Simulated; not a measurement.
# C4H6Cl2: results and run times by method

C4H6Cl2 (SMILES CCC=C(Cl)Cl) has 12 atoms, and is taken here as neutral and with spin multiplicity 1. A run at the r²SCAN-D4/def2-SVP level (122 basis functions) took 2.6 s, on 2 threads of an Intel Xeon Platinum 8259CL (Cascade Lake). Every run below took under ten seconds.

Neighbour distances: C–Cl 1.72 to 1.73 Å, C–C 1.32 to 1.53 Å, C–H 1.08 to 1.09 Å. Single points, computed with an electronic-structure code. Each one ran with 2 threads of an Intel Xeon Platinum 8259CL (Cascade Lake).

| Method | Basis | Energy (hartree) | Wall time | Notes |
| --- | --- | --- | --- | --- |
| r²SCAN-D4 | def2-SVP (122 functions) | −1075.85622 | 2.6 s | no search from other starts |
| HF | STO-3G (44 functions) | −1062.23687 | 0.42 s |  |

No ratio is drawn from the two times, since the runs differ in settings.

The r²SCAN-D4/def2-SVP run was launched with `dft run input.yaml --threads 2 --pin off --max-ram 4350MiB --events-out events.jsonl --progress --plain --runs-dir runs`.

Each time is the wall time of a single run on a shared host, where other jobs can slow it. The times of the program are those of a development build of December 2026. Unless noted, its times include a search for a lower state from other starts. Results belong to these settings; their convergence is not shown here.
